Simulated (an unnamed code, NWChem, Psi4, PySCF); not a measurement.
# What PBE and CCSD(T) cost for H2Te2

H2Te2 has 4 atoms, and is taken here as neutral and with spin multiplicity 1. A run at the CCSD(T)/def2-TZVPP level (128 basis functions) took 34 s in the unnamed code, on 4 threads of an Intel Xeon at 2.5 GHz, building on an earlier run.

Neighbour distances: Te–Te 2.71 Å, Te–H 1.67 Å. Single points, run with the unnamed code. Settings: no search from other starts; core potential; started from an earlier run. Hardware for each run: 4 threads of an Intel Xeon at 2.5 GHz.

| Method | Basis | Energy (hartree) | Correlation energy (hartree) | HOMO–LUMO gap (eV) | Wall time | Notes |
| --- | --- | --- | --- | --- | --- | --- |
| LDA | def2-TZVP (112 functions) | −536.47254 | – | 2.68 | 1.8 s |  |
| PBE-D4 | def2-TZVP (112 functions) | −537.25317 | – | 2.76 | 2.8 s |  |
| r²SCAN-D4 | def2-TZVP (112 functions) | −537.47392 | – | 3.15 | 3.7 s |  |
| HF | def2-TZVP (112 functions) | −535.18349 | – | 9.76 | 2.8 s |  |
| B3LYP-D4 | def2-TZVP (112 functions) | −537.45364 | – | 4.11 | 3.5 s |  |
| BHLYP-D4 | def2-TZVP (112 functions) | −537.15384 | – | 6.23 | 3.8 s |  |
| CAM-B3LYP-D4 | def2-TZVP (112 functions) | −537.25823 | – | 6.69 | 4.5 s |  |
| B2PLYP | def2-TZVP (112 functions) | −536.90560 | – | – | 7.1 s | 8 frozen orbitals |
| MP2 | def2-TZVP (112 functions) | −536.10654 | −0.92302 | – | 7.0 s | 8 frozen orbitals |
| RPA@PBE | def2-TZVP (112 functions) | −536.34770 | −1.19269 | – | 7.0 s | 8 frozen orbitals |
| CCSD(T) | def2-TZVPP (128 functions) | −536.10119 | −0.91703 | – | 34 s | 8 frozen orbitals |

No ratio to PBE-D4/def2-TZVP is drawn for the higher levels, because of different settings or a start from an earlier run.

Another geometry was used too. Neighbour distances: Te–Te 2.69 Å, Te–H 1.65 Å. Single points, computed with PySCF 2.14.0. Settings: STO-6G (56 functions). Hardware for each run: 1 thread of an Intel Xeon Platinum 8559C (Emerald Rapids).

| Method | Energy (hartree) | Correlation energy (hartree) | HOMO–LUMO gap (eV) | Dipole (D) | Notes |
| --- | --- | --- | --- | --- | --- |
| PBE | −13165.99004 | – | 3.62 | 1.76 |  |
| r²SCAN | −13167.55989 | – | 4.05 | 1.74 |  |
| PBE0 | −13166.59895 | – | 5.65 | 1.81 |  |
| B2PLYP | −13166.08448 | – | – | – | 36 frozen orbitals |
| MP2 | −13162.68158 | −0.03654 | – | – | 36 frozen orbitals |
| CISD | −13162.69763 | −0.05259 | – | – | 36 frozen orbitals |
| CCSD(T) | −13162.69962 | −0.05459 | – | – | 36 frozen orbitals |
| CCSDT(Q) | −13162.69972 | −0.05469 | – | – | 36 frozen orbitals |

CCSDT(Q) lies 0.10 millihartree below CCSD(T).

The geometry is the same as just above. Single points, computed with Psi4 1.11. Settings: core potential.

| Method | Basis | Energy (hartree) | Correlation energy (hartree) | HOMO–LUMO gap (eV) | Dipole (D) | Hardware | Notes |
| --- | --- | --- | --- | --- | --- | --- | --- |
| PBE | def2-TZVP (112 functions) | −537.24873 | – | 2.75 | 0.28 | 1 thread, Intel Xeon Platinum 8581C (Emerald Rapids) |  |
| tau-HCTHh | def2-QZVP (224 functions) | −537.70369 | – | 3.80 | 0.25 | 1 thread, Intel Xeon Platinum 8259CL (Cascade Lake) | density fitting; also forces |
| PBE0-2 | def2-TZVPD (136 functions) | −536.75616 | – | – | – | 1 thread, AMD EPYC 9R45 (Zen 5) | 8 frozen orbitals; density fitting for correlation |
| MP3 | def2-SVP (62 functions) | −535.42433 | −0.26552 | – | – | 1 thread, Intel Xeon at 2.6 GHz (Ice Lake) | 8 frozen orbitals; unrestricted; fitted SCF |
| CCSD | def2-SVPD (86 functions) | −535.44517 | −0.28409 | – | – | 1 thread, Intel Xeon Platinum 8581C (Emerald Rapids) | 8 frozen orbitals |

No ratio to PBE/def2-TZVP is drawn for the higher levels, since the runs differ in hardware or settings.

The geometry is the same as just above. Single points, run with NWChem 7.3.0. Each run used 1 thread of an Intel Xeon Platinum 8259CL (Cascade Lake).

| Method | Basis | Energy (hartree) | Correlation energy (hartree) | HOMO–LUMO gap (eV) | Dipole (D) | Notes |
| --- | --- | --- | --- | --- | --- | --- |
| PBE | def2-TZVP | −537.24873 | – | – | – | core potential; also forces |
| HF | 3-21G (66 functions) | −13166.54385 | – | 9.89 | 0.85 | also forces |
| M06-2X | 3-21G (66 functions) | −13172.55098 | – | 6.43 | 1.10 | also forces |
| CCSD(T) | STO-3G (56 functions) | −13095.49855 | −0.05511 | – | – | 36 frozen orbitals |

No ratio to PBE/def2-TZVP is drawn for M06-2X/3-21G or CCSD(T)/STO-3G, since the runs differ in settings.

The CCSD(T)/def2-TZVPP run was launched with `dft run in.yaml --threads 4 --pin off --events-out ev --progress --plain --max-ram 3916MiB`.

Times are wall-clock times, each measured once on a shared host, where other jobs can slow it. The unnamed code was a development build of December 2026, and later builds may differ in speed. Results belong to these settings; their convergence is not shown here.
